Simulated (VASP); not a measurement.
# The cost of calculations on YSc

The system is a crystal of composition YSc. A run at the r²SCAN level (4 atoms, 5×5×5 k mesh) finished in 3.6 min in VASP, with 1 MPI rank on an AMD EPYC (Zen 5).

Cell: 4 atoms, space group P4/mmm, edges of 4.884 Å, angles of 90°, 29.13 Å³ per atom. Single point with forces and stress, computed with VASP 6.6.1. Settings: plane waves to 550 eV with PAW (Sc_sv, Y_sv); a 5×5×5 k mesh; no spin polarisation. r²SCAN took 3.6 min with 1 MPI rank on an AMD EPYC (Zen 5). Result: no gap, pressure 0.1 GPa.

The time of r²SCAN includes a first step with PBE, which took 58 s.

Another cell: 2 atoms, space group P4/mmm, edges of 3.718, 3.718 and 4.139 Å, angles of 90°, 28.61 Å³ per atom. Single point with forces and stress, run with VASP 6.6.1. Settings: plane waves to 520 eV with PAW (Sc_sv, Y_sv); a 12×12×10 k mesh; no spin polarisation. PBEsol took 2.0 min with 1 MPI rank on an Intel Xeon Platinum 8259CL (Cascade Lake). Result: no gap, pressure −2.5 GPa.

Each step of the r²SCAN run was launched with `mpirun -np 1 vasp_std > vasp.out`.

Each time is the wall time of a single run on a host shared with other jobs, which makes it rough. The results hold for the settings shown, and need not be converged.
